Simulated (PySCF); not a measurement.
# What r²SCAN and B3LYP cost for HfH3S3

HfH3S3 has 7 atoms, and is taken here with a charge of +1 and with spin multiplicity 1. A run at the B3LYP level (101 basis functions) finished in 19 s in PySCF, on 2 threads of an Intel Xeon at 2.5 GHz (Skylake/Cascade Lake), building on an earlier run. Every run below took under a minute.

Neighbour distances: Hf–S 2.37 Å, S–H 1.35 Å. Single points with forces, computed with PySCF 2.14.0. Settings: Hf def2-SVP with ECP60, S def2-SVP, H def2-SVP (101 functions); density fitting; started from an earlier run. Each one ran with 2 threads of an Intel Xeon at 2.5 GHz (Skylake/Cascade Lake).

| Method | Energy (hartree) | HOMO–LUMO gap (eV) | Wall time |
| --- | --- | --- | --- |
| r²SCAN | −1243.79744 | 2.28 | 31 s |
| B3LYP | −1243.91445 | 3.12 | 19 s |

No ratio is drawn from the two times, because of a start from an earlier run.

The B3LYP run was launched with `OMP_NUM_THREADS=2 python run.py`.

Times are wall-clock times, each measured once on a host shared with other jobs, which makes it rough. The results hold for the settings shown, and need not be converged.
